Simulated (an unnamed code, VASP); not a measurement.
# The cost of calculations on RhGe3N3

The system is a crystal of composition RhGe3N3. A relaxation of cell and atoms at the r²SCAN+rVV10 level (7 atoms, 6×6×6 k mesh) needed 18 min in VASP, with 1 MPI rank on an Intel Xeon.

Starting cell: 7 atoms, space group Pm-3m, edges of 4.564 Å, angles of 90°, 13.58 Å³ per atom. Relaxation of cell and atoms, run with VASP 6.6.1. Settings: plane waves to 660 eV with PAW (Ge_d, N, Rh_pv); a 6×6×6 k mesh; no spin polarisation. r²SCAN+rVV10 took 18 min with 1 MPI rank on an Intel Xeon. Result: relaxed volume 13.52 Å³/atom, no gap.

The time of r²SCAN+rVV10 includes a first relaxation with PBE, which took 3.9 min.

Starting cell: 7 atoms, edges of 4.532, 4.614 and 4.550 Å, angles of 90.9°, 89° and 91.4°, 13.59 Å³ per atom. Relaxation of cell and atoms, run with the unnamed code. Further output: fields on a grid. Settings: plane waves to 420 eV with PAW; a 4×4×4 k mesh; no spin polarisation; PBEsol. Result: relaxed volume 14.91 Å³/atom, gap 0.02 eV.

Each step of the r²SCAN+rVV10 run was launched with `mpirun -np 1 vasp_std > vasp.out`.

Each time is the wall time of a single run on a shared host, where other jobs can slow it. Gaps are read on the k mesh, which can miss the band edges. The results hold for the settings shown, and need not be converged.
